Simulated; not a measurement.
What PBE and CCSD(T) cost for CH3ClSi

CH3ClSi has 6 atoms, and is taken here as neutral and with spin multiplicity 1. A run at the CCSD(T)/def2-TZVPP level (157 basis functions) finished in 24 s, on 2 threads of an Arm Neoverse V1. Every run below took under a minute.

Neighbour distances: Si–Cl 2.12 Å, C–Cl 1.85 Å, Cl–H 1.35 Å, C–H 1.10 Å. Single points, computed with an electronic-structure code. Settings: def2-TZVPP (157 functions). Each run used 2 threads of an Arm Neoverse V1.

Method     Energy (hartree)  Correlation energy (hartree)  HOMO–LUMO gap (eV)  Wall time  Notes
PBE-D4     −788.96481        –                             –                   2.4 s
r²SCAN-D4  −789.25510        –                             –                   4.5 s
B3LYP-D4   −789.38680        –                             –                   2.7 s
PBE0-D4    −789.01776        –                             2.01                2.6 s
ωB97M-V    −789.26712        –                             –                   11 s
CCSD(T)    −788.30615        −0.55355                      –                   24 s       11 frozen orbitals

On like hardware and at like settings, r²SCAN-D4 took about 1.9 times as long as PBE-D4, ωB97M-V about 4.4 times and CCSD(T) about 9.8 times.

The CCSD(T) run was launched with:
    dft run in.yaml --threads 2 --pin off --events-out ev --progress --plain --max-ram 4352MiB

Each time is the wall time of a single run on a host shared with other jobs, which makes it rough. The times of the program are those of a development build of December 2026. Unless noted, its times include a search for a lower state from other starts. The results hold for the settings shown, and need not be converged.
